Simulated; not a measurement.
Timings for C5H6F2O2: r²SCAN, CCSD(T) and more

C5H6F2O2 (SMILES OC1=COCC1C(F)F) has 15 atoms, and is taken here as neutral and with spin multiplicity 1. A run at the CCSD(T)/def2-SVP level (156 basis functions) needed 3.8 min, on 2 threads of an Intel Xeon at 2.5 GHz (Skylake/Cascade Lake). Every run below took under five minutes.

Neighbour distances include: C–F 1.36 to 1.38 Å, C–O 1.36 to 1.44 Å, C–C 1.34 to 1.55 Å, O–H 0.97 Å. Single points, run with an electronic-structure code. Hardware for each run: 2 threads of an Intel Xeon at 2.5 GHz (Skylake/Cascade Lake).

Method   Basis                       Energy (hartree)  Correlation energy (hartree)  Wall time  Notes
MP2      def2-TZVPP (363 functions)  −543.38910        −1.77033                      69 s       9 frozen orbitals
CCSD(T)  def2-SVP (156 functions)    −542.45775        −1.48690                      3.8 min    9 frozen orbitals

No cost ratio is given, since the runs differ in settings.

Another geometry was used too. Neighbour distances include: C–F 1.35 to 1.36 Å, C–O 1.36 to 1.42 Å, C–C 1.33 to 1.54 Å, O–H 0.96 Å. Single point, run with an electronic-structure code. Settings: def2-SVP (156 functions); no search from other starts. r²SCAN-D4 took 8.1 s on 2 threads of an Intel Xeon at 2.5 GHz (Skylake/Cascade Lake). Result: energy −543.55635 hartree, HOMO–LUMO gap 4.87 eV.

The CCSD(T)/def2-SVP run was launched with:
    dft run input.yaml --threads 2 --pin off --max-ram 5220MiB --events-out events.jsonl --progress --plain --runs-dir runs

Each time is the wall time of a single run on a shared host, where other jobs can slow it. The program was a development build of December 2026, and later builds may differ in speed. Unless noted, its times include a search for a lower state from other starts. The results hold for the settings shown, and need not be converged.
